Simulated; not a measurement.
# Timings for C3H5FSi: PBE, CCSD(T) and more

C3H5FSi (SMILES C#CC[SiH2]F) has 10 atoms, and is taken here as neutral and with spin multiplicity 1. A run at the CCSD(T)/def2-TZVPP level (236 basis functions) needed 68 s, on 4 threads of an Intel Xeon Platinum 8175M (Skylake). Every run below took under five minutes.

Neighbour distances include: Si–F 1.60 Å, Si–C 1.88 Å, C–C 1.20 to 1.45 Å, Si–H 1.48 Å. Single points, run with an electronic-structure code. Each run used 4 threads of an Intel Xeon Platinum 8175M (Skylake).

| Method | Basis | Energy (hartree) | Correlation energy (hartree) | HOMO–LUMO gap (eV) | Dipole (D) | Wall time | Notes |
| --- | --- | --- | --- | --- | --- | --- | --- |
| PBE-D4 | def2-TZVPP (236 functions) | −506.35580 | – | 5.81 | 0.80 | 3.0 s | also forces |
| r²SCAN-D4 | def2-TZVPP (236 functions) | −506.61837 | – | 6.40 | 0.80 | 4.5 s | also forces |
| PBE0-D4 | def2-TZVPP (236 functions) | −506.39697 | – | 7.93 | – | 3.1 s |  |
| ωB97M-V | def2-TZVPP (236 functions) | −506.65954 | – | 11.94 | 0.87 | 9.0 s | also forces |
| ωB97X-V | def2-TZVPP (236 functions) | −506.64296 | – | 12.37 | – | 6.5 s |  |
| B2PLYP | def2-TZVPP (236 functions) | −506.48303 | – | – | – | 6.0 s | 9 frozen orbitals |
| MP2 | def2-QZVPP (448 functions) | −505.92088 | −0.90673 | – | – | 18 s | 9 frozen orbitals |
| CCSD(T) | def2-TZVPP (236 functions) | −505.90521 | −0.91014 | – | – | 68 s | 9 frozen orbitals |

With matching settings and hardware, r²SCAN-D4/def2-TZVPP took about 1.5 times as long as PBE-D4/def2-TZVPP, and ωB97M-V/def2-TZVPP about 3.0 times. No ratio to PBE-D4/def2-TZVPP is drawn for the other higher levels, since the runs differ in settings.

The CCSD(T)/def2-TZVPP run was launched with `dft run in.yaml --threads 4 --pin off --events-out ev --progress --plain --max-ram 10444MiB`.

Each time is the wall time of a single run on a host shared with other jobs, which makes it rough. The times of the program are those of a development build of December 2026. Unless noted, its times include a search for a lower state from other starts. Results belong to these settings; their convergence is not shown here.
